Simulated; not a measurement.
# The cost of calculations on GaSiH5SO2

GaSiH5SO2 has 10 atoms, and is taken here with a charge of −1 and with spin multiplicity 2. A run at the PBE0-D4/def2-TZVPD level (268 basis functions) finished in 41 s, on 4 threads of an Arm Neoverse V1.

Neighbour distances include: Ga–S 2.71 Å, Ga–O 2.22 Å, Si–O 2.04 Å, S–H 1.68 Å. No bond of normal length joins GaSiH2SO2, H, H and H, which come within 1.86 Å. The geometry need not be a minimum. Single point, run with an electronic-structure code. Settings: def2-TZVPD (268 functions); unrestricted. PBE0-D4 took 41 s on 4 threads of an Arm Neoverse V1. Result: energy −2765.32202 hartree.

Another geometry was used too. Neighbour distances include: Ga–S 2.21 Å, Ga–O 1.70 to 1.74 Å, Si–O 1.63 Å, S–H 1.35 Å. The geometry need not be a minimum. Single point with forces, run with an electronic-structure code. Settings: cc-pVDZ (116 functions); unrestricted. PBEsol took 3.6 s on 4 threads of an Arm Neoverse V1. Result: energy −2762.14837 hartree.

The PBE0-D4/def2-TZVPD run was launched with `dft run in.yaml --threads 4 --pin off --events-out ev --progress --plain --max-ram 10444MiB`.

Each time is the wall time of a single run on a shared host, where other jobs can slow it. The times of the program are those of a development build of December 2026. Unless noted, its times include a search for a lower state from other starts. Results belong to these settings; their convergence is not shown here.
